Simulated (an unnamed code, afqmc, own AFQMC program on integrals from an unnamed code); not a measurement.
# H2OF: results and run times by method

H2OF has 4 atoms, and is taken here as neutral and with spin multiplicity 2.

Neighbour distances: F–H 1.03 Å, O–H 0.96 to 1.06 Å. The geometry need not be a minimum. Single points, computed with the unnamed code.

| Method | Basis | Energy (hartree) | Correlation energy (hartree) | Dipole (D) | Wall time | Hardware | Notes |
| --- | --- | --- | --- | --- | --- | --- | --- |
| BLYP | cc-pVDZ (38 functions) | −176.12676 | – | – | 4.6 s | 1 thread, Intel Xeon Platinum 8488C (Sapphire Rapids) | unrestricted |
| PBE | cc-pVDZ (38 functions) | −175.97635 | – | – | 6.5 s | 1 thread, Intel Xeon Platinum 8488C (Sapphire Rapids) | unrestricted |
| r²SCAN | cc-pVDZ (38 functions) | −176.07635 | – | 2.25 | 9.5 s | 1 thread, Intel Xeon Platinum 8488C (Sapphire Rapids) | unrestricted; also forces |
| HF | cc-pVDZ (38 functions) | −175.35928 | – | – | 0.33 s | 1 thread, Intel Xeon Platinum 8488C (Sapphire Rapids) | unrestricted |
| B3LYP | cc-pVDZ (38 functions) | −176.15068 | – | – | 2.9 s | 1 thread, Intel Xeon Platinum 8488C (Sapphire Rapids) | unrestricted |
| PBE0 | cc-pVDZ (38 functions) | −175.97567 | – | 2.28 | 3.0 s | 1 thread, Intel Xeon Platinum 8488C (Sapphire Rapids) | unrestricted; also forces |
| ωB97X-V | cc-pVDZ (38 functions) | −176.08166 | – | – | 6.5 s | 1 thread, Intel Xeon Platinum 8488C (Sapphire Rapids) | unrestricted |
| B2PLYP | cc-pVDZ (38 functions) | −176.00736 | – | – | 4.4 s | 1 thread, Intel Xeon Platinum 8488C (Sapphire Rapids) | 2 frozen orbitals; unrestricted |
| MP2 | cc-pVDZ (38 functions) | −175.71688 | −0.36180 | – | 1.7 s | 1 thread, Intel Xeon Platinum 8488C (Sapphire Rapids) | 2 frozen orbitals; restricted open-shell; also forces |
| RPA@PBE | cc-pVDZ (38 functions) | −175.92112 | −0.60033 | – | 6.0 s | 1 thread, Intel Xeon Platinum 8488C (Sapphire Rapids) | 2 frozen orbitals; unrestricted |
| SC-NEVPT2(3,3) | cc-pVDZ (38 functions) | −175.71900 | – | – | 1.5 s | 1 thread, Intel Xeon Platinum 8488C (Sapphire Rapids) | frozen core; restricted open-shell |
| CCSD(T) | cc-pVDZ (38 functions) | −175.74891 | −0.39832 | – | 8.5 s | 1 thread, Intel Xeon Platinum 8488C (Sapphire Rapids) | 2 frozen orbitals; unrestricted; also forces |
| CCSD(T) | def2-QZVPP (174 functions) | −175.99803 | −0.56711 | – | 20 s | 1 × NVIDIA H100 + 1 thread, AMD EPYC 7R13 (Zen 3) | 2 frozen orbitals; unrestricted |
| CCSDT | STO-3G (12 functions) | −172.95359 | −0.07630 | – | 0.94 s | 1 thread, Intel Xeon Platinum 8488C (Sapphire Rapids) | 2 frozen orbitals; restricted open-shell; also forces |
| CCSDT(Q) | cc-pVDZ (38 functions) | −175.75024 | −0.39965 | – | 40 s | 1 thread, Intel Xeon Platinum 8488C (Sapphire Rapids) | 2 frozen orbitals; unrestricted |

No ratio to PBE/cc-pVDZ is drawn for the higher levels, because of different hardware or settings or searches for a lower state. Some correlated runs don't start from the lowest Hartree–Fock determinant. CCSDT(Q)/cc-pVDZ lies 1.33 millihartree below CCSD(T)/cc-pVDZ.

The geometry is the same as above. Single point, run with afqmc (an in-house AFQMC program). Settings: cc-pVTZ (88 functions); unrestricted; 15 correlated electrons; integrals made beforehand. AFQMC/CISD (phaseless, with the CISD trial state; statistical error 0.16 millihartree). Result: energy −175.93739 hartree.

The AFQMC/CISD/cc-pVTZ run was launched with `afqmc ham --method phaseless --trial cisd --walkers 1400 --populations 20 --least-time 60 --time-step 0.005 --steps-per-block 50 --equilibration-blocks 28 --max-blocks 4000 --target-error 0.00023 --factor-cut 1e-05 --start spin_pure --seed 5650 --release-times 0.24,0.51,0.99,1.5 --release-step 0.03 --release-every 4 --taylor-order 6`.

Times are wall-clock times, each measured once on a shared host, where other jobs can slow it. Other jobs may have used the GPU too. The unnamed code was a development build of December 2026, and later builds may differ in speed. Unless noted, its times include a search for a lower state from other starts. Results belong to these settings; their convergence is not shown here.
